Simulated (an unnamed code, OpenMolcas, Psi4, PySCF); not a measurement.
What PBE cost for CH3BO

CH3BO has 6 atoms, and is taken here with a charge of +1 and with spin multiplicity 2.

Neighbour distances: C–O 1.13 Å, B–C 1.51 Å, B–H 1.21 Å. Single points, computed with Psi4 1.11. Settings: def2-TZVP (111 functions); unrestricted.

Method      Energy (hartree)  Correlation energy (hartree)  Wall time  Hardware                                               Notes
PBE         −139.40960        –                             38 s       1 thread, Intel Xeon 6975P-C (Granite Rapids)
r²SCAN      −139.49999        –                             2.6 min    1 thread, AMD EPYC 7R43 (Zen 3)                        also forces
HF          −138.77588        –                             15 s       1 thread, Intel Xeon Platinum 8488C (Sapphire Rapids)  also forces
B3LYP       −139.58296        –                             84 s       1 thread, AMD EPYC 7R43 (Zen 3)                        also forces
BHLYP       −139.49372        –                             74 s       1 thread, AMD EPYC 7R43 (Zen 3)                        also forces
HSE06       −139.42024        –                             98 s       1 thread, AMD EPYC 7R43 (Zen 3)                        also forces
DSD-PBEP86  −139.32552        –                             54 s       1 thread, Intel Xeon Platinum 8488C (Sapphire Rapids)  3 frozen orbitals; density fitting for correlation
MP2         −139.23953        −0.46364                      12 s       1 thread, Intel Xeon Platinum 8488C (Sapphire Rapids)  3 frozen orbitals
MP3         −139.24606        −0.47018                      36 s       1 thread, Intel Xeon Platinum 8488C (Sapphire Rapids)  3 frozen orbitals
CCSD        −139.25873        −0.48285                      2.2 min    1 thread, Intel Xeon 6975P-C (Granite Rapids)          3 frozen orbitals

With matching settings and hardware, B3LYP took about 0.55 times as long as r²SCAN. A ratio under one can come from fewer iterations or a quieter host. No ratio to r²SCAN is drawn for the other higher levels, because of different hardware or settings or possibly different loads on the hosts. MP2 gives 96 % of the correlation energy of CCSD. The T1 diagnostic reaches 0.049, so coupled cluster is less dependable here than usual.

The geometry is the same as above. Single points, run with PySCF 2.14.0. Settings: def2-TZVP (111 functions); unrestricted.

Method   Energy (hartree)  Correlation energy (hartree)  Hardware                   Notes
PBE      −139.40959        –                             1 thread, Arm Neoverse V1
r²SCAN   −139.49999        –                             1 thread, Arm Neoverse V1
B3LYP    −139.58296        –                             1 thread, Arm Neoverse V2
B2PLYP   −139.46332        –                             1 thread, Arm Neoverse V2  3 frozen orbitals
CCSD(T)  −139.28148        −0.50559                      1 thread, Arm Neoverse V1  3 frozen orbitals

The geometry is the same as above. Single points, run with OpenMolcas 26.06. Settings: def2-TZVP (111 functions); unrestricted. Hardware for each run: 1 thread of an Arm Neoverse V2.

Method  Energy (hartree)
PBE     −139.40958
r²SCAN  −139.49898
HF      −138.77588
B3LYP   −139.58297

The geometry is the same as above. Single points, run with the unnamed code. Settings: def2-TZVP (111 functions); unrestricted. Each run used 1 thread of an Arm Neoverse V1.

Method   Energy (hartree)  Correlation energy (hartree)  Notes
PBE      −139.40960        –
r²SCAN   −139.50000        –
HF       −138.77588        –
B3LYP    −139.58297        –
B2PLYP   −139.46337        –                             3 frozen orbitals
MP2      −139.23953        −0.46364                      3 frozen orbitals
CCSD(T)  −139.28148        −0.50559                      3 frozen orbitals

No ratio to PBE is drawn for the higher levels, because of different settings or searches for a lower state. MP2 gives 92 % of the correlation energy of CCSD(T).

The CCSD(T) (PySCF) run was launched with:
    OMP_NUM_THREADS=1 python calc.py

Each time is the wall time of a single run on a shared host, where other jobs can slow it. The unnamed code was a development build of December 2026. Results belong to these settings; their convergence is not shown here.
